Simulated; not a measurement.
NaBeH3: results and run times by method

The system is a crystal of composition NaBeH3. A relaxation of cell and atoms at the r²SCAN level (5 atoms, 8×8×8 k mesh) took 4.8 s, on 2 threads of an Intel Xeon Platinum 8375C (Ice Lake). Every run below took under ten seconds.

Starting cell: 5 atoms, space group Pm-3m, edges of 3.343 Å, angles of 90°, 7.47 Å³ per atom. Relaxations of cell and atoms, computed with an electronic-structure code. Settings: an 8×8×8 k mesh; no spin polarisation. Hardware for each run: 2 threads of an Intel Xeon Platinum 8375C (Ice Lake).

Method  Basis        Relaxed volume (Å³/atom)  Gap (eV)  Wall time  Notes
PBE     PAW, 420 eV  7.51                      0.90      1.7 s
PBEsol  PAW, 420 eV  7.36                      0.77      2.2 s
r²SCAN  PAW, 500 eV  7.35                      1.26      4.8 s      also fields on a grid

No ratio to PBE is drawn for r²SCAN, since the runs differ in settings.

The r²SCAN run was launched with:
    dft run input.yaml --threads 2 --pin off --max-ram 5632MiB --backend cpu --events-out ev --progress --plain --runs-dir out

Each time is the wall time of a single run on a host shared with other jobs, which makes it rough. The times of the program are those of a development build of December 2026. Gaps are read on the k mesh, which can miss the band edges. Results belong to these settings; their convergence is not shown here.
